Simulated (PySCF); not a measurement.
CNRaS: results and run times by method

CNRaS has 4 atoms, and is taken here with a charge of +1 and with spin multiplicity 1. A run at the CAM-B3LYP level (86 basis functions) finished in 2.7 s in PySCF, on 2 threads of an Arm Neoverse V1, building on an earlier run.

Neighbour distances: Ra–N 2.42 Å, Ra–C 3.63 Å, C–S 1.57 Å, C–N 1.21 Å. Single points with forces, run with PySCF 2.14.0. Settings: Ra CRENBL with ECP78, N def2-SVP, C def2-SVP, S def2-SVP (86 functions); density fitting; started from an earlier run. Each one ran with 2 threads of an Arm Neoverse V1.

Method     Energy (hartree)  HOMO–LUMO gap (eV)  Wall time
BP86       −514.87768        1.94                2.3 s
M06-L      −514.77463        2.55                3.2 s
HF         −513.26812        7.19                1.2 s
CAM-B3LYP  −514.71163        4.86                2.7 s

No ratio to BP86 is drawn for M06-L or CAM-B3LYP, because of a start from an earlier run.

The CAM-B3LYP run was launched with:
    OMP_NUM_THREADS=2 python run.py

Times are wall-clock times, each measured once on a host shared with other jobs, which makes it rough. The results hold for the settings shown, and need not be converged.
